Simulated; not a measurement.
C2H6NaSi: results and run times by method

C2H6NaSi (SMILES C[SiH+][CH2][Na]) has 10 atoms, and is taken here with a charge of +1 and with spin multiplicity 1. A run at the CCSD(T)/def2-SVP level (91 basis functions) took 6.9 s, on 2 threads of an Intel Xeon at 2.7 GHz. Every run below took under ten seconds.

Neighbour distances: Si–C 1.73 to 1.85 Å, Na–C 2.48 Å, Si–H 1.48 Å, C–H 1.09 Å. Single points, computed with an electronic-structure code. Each run used 2 threads of an Intel Xeon at 2.7 GHz.

Method   Basis                       Energy (hartree)  Correlation energy (hartree)  HOMO–LUMO gap (eV)  Wall time  Notes
PBE0     def2-TZVPD (206 functions)  −531.10461        –                             5.70                6.6 s      also forces
MP2      def2-TZVPP (220 functions)  −530.49023        −0.63062                      –                   6.3 s      8 frozen orbitals
CCSD(T)  def2-SVP (91 functions)     −530.05099        −0.43983                      –                   6.9 s      8 frozen orbitals

No ratio to PBE0/def2-TZVPD is drawn for MP2/def2-TZVPP or CCSD(T)/def2-SVP, since the runs differ in settings.

Another geometry was used too. Neighbour distances: Si–C 1.79 to 1.88 Å, Na–C 2.55 Å, Si–H 1.46 Å, C–H 1.09 Å. Single point, computed with an electronic-structure code. Settings: def2-SVP (91 functions); no search from other starts. r²SCAN-D4 took 1.3 s on 2 threads of an Intel Xeon at 2.7 GHz. Result: energy −531.06930 hartree.

The CCSD(T)/def2-SVP run was launched with:
    dft run input.yaml --threads 2 --pin off --max-ram 4350MiB --events-out events.jsonl --progress --plain --runs-dir runs

Each time is the wall time of a single run on a host shared with other jobs, which makes it rough. The times of the program are those of a development build of December 2026. Unless noted, its times include a search for a lower state from other starts. The results hold for the settings shown, and need not be converged.
